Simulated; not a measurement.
# The cost of calculations on C3H10AlFO

C3H10AlFO has 16 atoms, and is taken here with a charge of +1 and with spin multiplicity 2. A run at the BHLYP-D3(BJ)-ATM/6-31++G** level (172 basis functions) took 7.5 s, on 4 threads of an Arm Neoverse V2. Every run below took under a minute.

Neighbour distances include: Al–F 1.53 Å, Al–O 2.21 Å, Al–C 2.15 to 2.23 Å, C–O 1.37 Å. No bond of normal length joins C3H9AlFO and H, which come within 1.54 Å. The geometry need not be a minimum. Single point, run with an electronic-structure code. Settings: 6-31++G** (172 functions); unrestricted; density fitting. BHLYP-D3(BJ)-ATM took 7.5 s on 4 threads of an Arm Neoverse V2. Result: energy −537.07722 hartree.

Another geometry was used too. Neighbour distances include: Al–F 1.89 Å, Al–O 2.23 Å, Al–C 2.19 to 2.20 Å, C–O 1.60 Å. The geometry need not be a minimum. Single point with forces, computed with an electronic-structure code. Settings: 6-31G (78 functions); restricted open-shell. B97M-V took 14 s on 4 threads of an Arm Neoverse V2. Result: energy −537.26610 hartree.

The BHLYP-D3(BJ)-ATM/6-31++G** run was launched with `dft run in.yaml --threads 4 --pin off --events-out ev --progress --plain --max-ram 11315MiB`.

Each time is the wall time of a single run on a shared host, where other jobs can slow it. The program was a development build of December 2026, and later builds may differ in speed. Unless noted, its times include a search for a lower state from other starts. Results belong to these settings; their convergence is not shown here.
